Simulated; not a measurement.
# What HF and r²SCAN cost for CH6BISi

CH6BISi (SMILES B[SiH](C)I) has 10 atoms, and is taken here as neutral and with spin multiplicity 1. A run at the r²SCAN-D4/def2-SVP level (102 basis functions) finished in 1.7 s, on 2 threads of an Intel Xeon at 2.7 GHz.

Neighbour distances include: Si–I 2.53 Å, Si–C 1.90 Å, B–Si 1.94 Å, Si–H 1.47 Å. Single points, run with an electronic-structure code. Each run used 2 threads of an Intel Xeon at 2.7 GHz.
- r²SCAN-D4 (def2-SVP, 102 functions; no search from other starts; core potential): 1.7 s; energy −653.66860 hartree
- HF (STO-3G, 52 functions): 0.51 s; energy −7201.60620 hartree

No cost ratio is given, since the runs differ in settings.

The r²SCAN-D4/def2-SVP run was launched with `dft run input.yaml --threads 2 --pin off --max-ram 4350MiB --events-out events.jsonl --progress --plain --runs-dir runs`.

Times are wall-clock times, each measured once on a host shared with other jobs, which makes it rough. The times of the program are those of a development build of December 2026. Unless noted, its times include a search for a lower state from other starts. Results belong to these settings; their convergence is not shown here.
